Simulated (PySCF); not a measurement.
# Timings for C2H11B5: LC-ωPBE and B3LYP

C2H11B5 has 18 atoms, and is taken here as neutral and with spin multiplicity 1. An NMR calculation at the B3LYP/pcSseg-1 level (174 basis functions) finished in 17 s in PySCF, on 1 thread of an Arm Neoverse V2. Every run below took under a minute.

Neighbour distances: B–C 1.50 to 1.70 Å, B–B 1.63 to 2.08 Å, C–H 1.09 Å, B–H 1.17 to 1.36 Å. NMR calculations, run with PySCF 2.14.0 (with in-house routines). Settings: pcSseg-1 (174 functions); density fitting. Each run used 1 thread of an Arm Neoverse V2.

| Method | Mean C shielding (ppm) | Mean H shielding (ppm) | HOMO–LUMO gap (eV) | Wall time |
| --- | --- | --- | --- | --- |
| B3LYP | 122.5 | 28.92 | 6.01 | 17 s |
| LC-ωPBE | 134.3 | 28.85 | 11.27 | 33 s |

Each time is the wall time of a single run on a host shared with other jobs, which makes it rough. The results hold for the settings shown, and need not be converged.
